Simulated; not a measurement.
# Timings for CuCd6Te6Cl2: PBE, RPA@PBE and more

CuCd6Te6Cl2 has 15 atoms, and is taken here as neutral and with spin multiplicity 2. A run at the RPA@PBE/def2-SVP level (409 basis functions) finished in 14 s, on one NVIDIA H100 GPU and 2 threads of an AMD EPYC 7R13 (Zen 3), building on an earlier run.

Neighbour distances include: Cd–Te 2.68 to 3.28 Å, Cd–Cd 3.17 to 3.56 Å, Cu–Te 2.62 to 2.63 Å, Cu–Cd 2.78 to 2.95 Å. Single points, run with an electronic-structure code. Settings: unrestricted; no search from other starts; core potential; started from an earlier run. Each one ran with one NVIDIA H100 GPU and 2 threads of an AMD EPYC 7R13 (Zen 3).

| Method | Basis | Energy (hartree) | Correlation energy (hartree) | Dipole (D) | Wall time | Notes |
| --- | --- | --- | --- | --- | --- | --- |
| PBE-D4 | def2-TZVP (659 functions) | −5175.83744 | – | – | 10 s | density fitting |
| r²SCAN-D4 | def2-TZVP (659 functions) | −5177.34772 | – | – | 9.5 s | density fitting |
| HF | def2-TZVP (659 functions) | −5161.79286 | – | – | 12 s | density fitting |
| BHLYP-D4 | def2-TZVP (659 functions) | −5175.52956 | – | – | 14 s | density fitting |
| PBE0-D4 | def2-TZVP (659 functions) | −5175.94867 | – | 4.61 | 21 s | density fitting; also forces |
| MP2 | def2-SVP (409 functions) | −5164.57988 | −3.59581 | – | 10 s | 43 frozen orbitals |
| RPA@PBE | def2-SVP (409 functions) | −5165.63173 | −4.93610 | – | 14 s | 43 frozen orbitals |

No ratio to PBE-D4/def2-TZVP is drawn for the higher levels, because of different settings or a start from an earlier run.

The RPA@PBE/def2-SVP run was launched with `dft run in.yaml --threads 2 --pin off --events-out ev --progress --plain --max-ram 32768MiB --backend cuda --devices 0, --max-vram 18GiB`.

Each time is the wall time of a single run on a host shared with other jobs, which makes it rough. Other jobs may have used the GPU too. The times of the program are those of a development build of December 2026. Results belong to these settings; their convergence is not shown here.
